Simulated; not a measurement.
# ZnCl2 at 8 levels of theory: results, times and hardware

ZnCl2 has 3 atoms, and is taken here with a charge of +1 and with spin multiplicity 2. A run at the CCSD(T)/def2-TZVPP level (148 basis functions) took 26 s, on 4 threads of an Arm Neoverse V2. Every run below took under five minutes.

Neighbour distances: Zn–Cl 2.08 Å. Single points, computed with an electronic-structure code. Settings: unrestricted. Hardware for each run: 4 threads of an Arm Neoverse V2.

| Method | Basis | Energy (hartree) | Correlation energy (hartree) | Wall time | Notes |
| --- | --- | --- | --- | --- | --- |
| PBE-D4 | def2-TZVPP (148 functions) | −2698.89268 | – | 15 s |  |
| r²SCAN-D4 | def2-TZVPP (148 functions) | −2699.45379 | – | 42 s |  |
| B3LYP-D4 | def2-TZVPP (148 functions) | −2699.60371 | – | 19 s |  |
| PBE0-D4 | def2-TZVPP (148 functions) | −2698.97018 | – | 21 s |  |
| ωB97M-V | def2-TZVPP (148 functions) | −2699.36344 | – | 60 s |  |
| B2PLYP | def2-TZVPP (148 functions) | −2698.97682 | – | 1.7 min | 19 frozen orbitals |
| MP2 | def2-QZVPP (240 functions) | −2697.52151 | −0.89694 | 37 s | 19 frozen orbitals |
| CCSD(T) | def2-TZVPP (148 functions) | −2697.40261 | −0.84825 | 26 s | 19 frozen orbitals |

No ratio to PBE-D4/def2-TZVPP is drawn for the higher levels, because of different settings or searches for a lower state.

The CCSD(T)/def2-TZVPP run was launched with `dft run in.yaml --threads 4 --pin off --events-out ev --progress --plain --max-ram 10444MiB`.

Each time is the wall time of a single run on a host shared with other jobs, which makes it rough. The times of the program are those of a development build of December 2026. Unless noted, its times include a search for a lower state from other starts. Results belong to these settings; their convergence is not shown here.
